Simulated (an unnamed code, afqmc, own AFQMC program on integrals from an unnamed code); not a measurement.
# YH2O2 at 8 levels of theory: results, times and hardware

YH2O2 has 5 atoms, and is taken here as neutral and with spin multiplicity 2.

Neighbour distances: Y–O 1.99 Å, O–H 0.96 Å. Single points, computed with the unnamed code. Settings: unrestricted; core potential.

| Method | Basis | Energy (hartree) | Correlation energy (hartree) | Wall time | Hardware | Notes |
| --- | --- | --- | --- | --- | --- | --- |
| PBE | def2-TZVP (114 functions) | −189.98872 | – | 2.6 s | 1 thread, AMD EPYC 7R13 (Zen 3) |  |
| r²SCAN | def2-TZVP (114 functions) | −190.08443 | – | 7.5 s | 1 thread, AMD EPYC 7R13 (Zen 3) |  |
| B3LYP | def2-TZVP (114 functions) | −190.16051 | – | 4.4 s | 1 thread, AMD EPYC 7R13 (Zen 3) |  |
| PBE0 | def2-TZVP (114 functions) | −189.96803 | – | 3.5 s | 1 thread, AMD EPYC 7R13 (Zen 3) |  |
| ωB97M-V | def2-TZVP (114 functions) | −190.01807 | – | 16 s | 1 thread, AMD EPYC 7R13 (Zen 3) |  |
| B2PLYP | def2-TZVP (114 functions) | −189.90702 | – | 7.5 s | 1 thread, AMD EPYC 7R13 (Zen 3) | 6 frozen orbitals |
| CCSD(T) | def2-TZVPP (146 functions) | −189.53535 | −0.56896 | 13 s | 1 × NVIDIA H100 + 1 thread, AMD EPYC 7R13 (Zen 3) | 6 frozen orbitals |
| CCSD(T) | def2-QZVPP (255 functions) | −189.58713 | −0.61021 | 24 s | 1 × NVIDIA H100 + 1 thread, AMD EPYC 7R13 (Zen 3) | 6 frozen orbitals |

No ratio to PBE/def2-TZVP is drawn for the higher levels, because of different hardware or settings or searches for a lower state.

The geometry is the same as above. Single point, computed with afqmc (an in-house AFQMC program). Settings: def2-TZVP (114 functions); unrestricted; 17 correlated electrons; integrals made beforehand. AFQMC/CISD (phaseless, with the CISD trial state; statistical error 0.34 millihartree) result: energy −189.52122 hartree.

The AFQMC/CISD/def2-TZVP run was launched with `afqmc ham --method phaseless --trial cisd --walkers 1200 --populations 20 --least-time 60 --time-step 0.005 --steps-per-block 50 --equilibration-blocks 40 --max-blocks 4000 --target-error 0.00024 --factor-cut 1e-05 --start spin_pure --seed 7784 --release-times 0.24,0.6,1.2,1.8,2.6 --release-step 0.04 --release-every 4 --taylor-order 6`.

Each time is the wall time of a single run on a shared host, where other jobs can slow it. Other jobs may have used the GPU too. The unnamed code was a development build of December 2026, and later builds may differ in speed. Unless noted, its times include a search for a lower state from other starts. Results belong to these settings; their convergence is not shown here.
